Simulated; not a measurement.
What PBE and r²SCAN cost for NbMn2Al

The system is a crystal of composition NbMn2Al. A relaxation of cell and atoms at the r²SCAN level (4 atoms, 14×14×14 k mesh) needed 5.0 min, on 1 thread of an Arm Neoverse V2. Every run below took under ten minutes.

Starting cell: 4 atoms, space group Fm-3m, edges of 4.236 Å, angles of 60°, 13.43 Å³ per atom. Relaxations of cell and atoms, computed with an electronic-structure code. Further output: populations. Settings: a 14×14×14 k mesh; spin-polarised.

Method  Basis        Relaxed volume (Å³/atom)  Gap (eV)  Net moment (μB)  Wall time  Hardware
PBE     PAW, 420 eV  13.47                     none      2.00             48 s       1 thread, Intel Xeon Platinum 8559C (Emerald Rapids)
r²SCAN  PAW, 500 eV  13.33                     none      2.00             5.0 min    1 thread, Arm Neoverse V2

No cost ratio is given, since the runs differ in hardware and settings.

The r²SCAN run was launched with:
    dft run input.yaml --threads 1 --pin off --max-ram 2560MiB --backend cpu --events-out ev --progress --plain --runs-dir out

Each time is the wall time of a single run on a shared host, where other jobs can slow it. The times of the program are those of a development build of December 2026. With spin, its times can include a search for a lower state. Some runs may not have reached the lowest state. The results hold for the settings shown, and need not be converged.
